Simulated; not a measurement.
# How long does MP2 take for FeGe?

FeGe has 2 atoms, and is taken here as neutral and with spin multiplicity 1. A run at the MP2/def2-QZVPP level (189 basis functions) needed 73 s, on 1 thread of an AMD EPYC 9R45 (Zen 5).

Neighbour distances: Fe–Ge 2.10 Å. Single points, computed with an electronic-structure code.

| Method | Basis | Energy (hartree) | Correlation energy (hartree) | Wall time | Hardware | Notes |
| --- | --- | --- | --- | --- | --- | --- |
| PBE | def2-SVP (63 functions) | −3339.64224 | – | 25 s | 1 thread, AMD EPYC 7R13 (Zen 3) | unrestricted |
| revPBE | def2-SVP (63 functions) | −3339.93342 | – | 23 s | 1 thread, AMD EPYC 7R13 (Zen 3) | unrestricted |
| r²SCAN | def2-SVP (63 functions) | −3340.15378 | – | 57 s | 1 thread, AMD EPYC 7R13 (Zen 3) | unrestricted |
| HF | def2-SVP (63 functions) | −3337.26803 | – | 25 s | 1 thread, AMD EPYC 7R13 (Zen 3) | unrestricted |
| B3LYP | def2-SVP (63 functions) | −3340.24858 | – | 40 s | 1 thread, AMD EPYC 7R13 (Zen 3) | unrestricted |
| PBE0 | def2-SVP (63 functions) | −3339.68318 | – | 48 s | 1 thread, AMD EPYC 7R13 (Zen 3) | unrestricted |
| ωB97M-V | def2-SVP (63 functions) | −3339.97997 | – | 61 s | 1 thread, AMD EPYC 7R13 (Zen 3) | unrestricted |
| B2PLYP | def2-SVP (63 functions) | −3339.44421 | – | 42 s | 1 thread, AMD EPYC 7R13 (Zen 3) | 23 frozen orbitals; unrestricted |
| B2PLYP | def2-QZVPP (189 functions) | −3340.00105 | – | 74 s | 1 × NVIDIA H100 + 2 threads, AMD EPYC 7R13 (Zen 3) | 23 frozen orbitals; unrestricted |
| MP2 | def2-QZVPP (189 functions) | −3337.94906 | −0.37214 | 73 s | 1 thread, AMD EPYC 9R45 (Zen 5) | 23 frozen orbitals |
| RPA@PBE | def2-SVP (63 functions) | −3337.60310 | −0.60536 | 36 s | 1 thread, AMD EPYC 7R13 (Zen 3) | 23 frozen orbitals; unrestricted |

No ratio to PBE/def2-SVP is drawn for the higher levels, because of different hardware or settings or searches for a lower state. ⟨S²⟩ of the unrestricted determinant reaches 3.78, against 0.00 for a pure spin state.

The MP2/def2-QZVPP run was launched with `dft run in.yaml --threads 1 --pin off --events-out ev --progress --plain --max-ram 1843MiB`.

Each time is the wall time of a single run on a host shared with other jobs, which makes it rough. Other jobs may have used the GPU too. The times of the program are those of a development build of December 2026. Unless noted, its times include a search for a lower state from other starts. The results hold for the settings shown, and need not be converged.
